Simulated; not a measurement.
# C2H8O2Sn: results and run times by method

C2H8O2Sn (SMILES C[O][SnH2][O]C) has 13 atoms, and is taken here as neutral and with spin multiplicity 1. A run at the CCSD(T)/def2-TZVPP level (286 basis functions) needed 4.5 min, on 4 threads of an Intel Xeon Platinum 8488C (Sapphire Rapids). Every run below took under five minutes.

Neighbour distances: Sn–O 1.96 Å, C–O 1.41 Å, Sn–H 1.70 Å, C–H 1.09 to 1.10 Å. Single points, run with an electronic-structure code. Settings: core potential. Each run used 4 threads of an Intel Xeon Platinum 8488C (Sapphire Rapids).

| Method | Basis | Energy (hartree) | Correlation energy (hartree) | HOMO–LUMO gap (eV) | Dipole (D) | Wall time | Notes |
| --- | --- | --- | --- | --- | --- | --- | --- |
| LDA | def2-TZVPP (286 functions) | −443.66620 | – | 4.83 | – | 1.1 s |  |
| BLYP-D4 | def2-TZVPP (286 functions) | −445.74949 | – | 4.89 | – | 2.0 s |  |
| B97M-V | def2-TZVPP (286 functions) | −445.81838 | – | 5.63 | – | 6.5 s |  |
| r²SCAN-D4 | def2-TZVPP (286 functions) | −445.81543 | – | 5.59 | 0.61 | 3.3 s | also forces |
| HSE06-D4 | def2-TZVPP (286 functions) | −445.59244 | – | 6.71 | – | 2.8 s |  |
| PBE0-D4 | def2-TZVPP (286 functions) | −445.60664 | – | 7.48 | – | 2.6 s |  |
| r²SCAN0-D4 | def2-TZVPP (286 functions) | −445.75494 | – | 7.93 | – | 3.7 s |  |
| B2PLYP | def2-TZVPP (286 functions) | −445.47332 | – | – | – | 5.5 s | 8 frozen orbitals |
| MP2 | def2-QZVPP (550 functions) | −445.00375 | −1.43559 | – | – | 23 s | 8 frozen orbitals |
| RPA@PBE | def2-TZVPP (286 functions) | −445.29818 | −1.81931 | – | – | 6.0 s | 8 frozen orbitals |
| CCSD(T) | def2-TZVPP (286 functions) | −444.78642 | −1.23248 | – | – | 4.5 min | 8 frozen orbitals |

On like hardware and at like settings, B2PLYP/def2-TZVPP took about 5.0 times as long as LDA/def2-TZVPP, RPA@PBE/def2-TZVPP about 5.5 times and CCSD(T)/def2-TZVPP about 250 times. No ratio to LDA/def2-TZVPP is drawn for r²SCAN-D4/def2-TZVPP or MP2/def2-QZVPP, since the runs differ in settings.

The CCSD(T)/def2-TZVPP run was launched with `dft run in.yaml --threads 4 --pin off --events-out ev --progress --plain --max-ram 11315MiB`.

Each time is the wall time of a single run on a shared host, where other jobs can slow it. The times of the program are those of a development build of December 2026. Unless noted, its times include a search for a lower state from other starts. The results hold for the settings shown, and need not be converged.
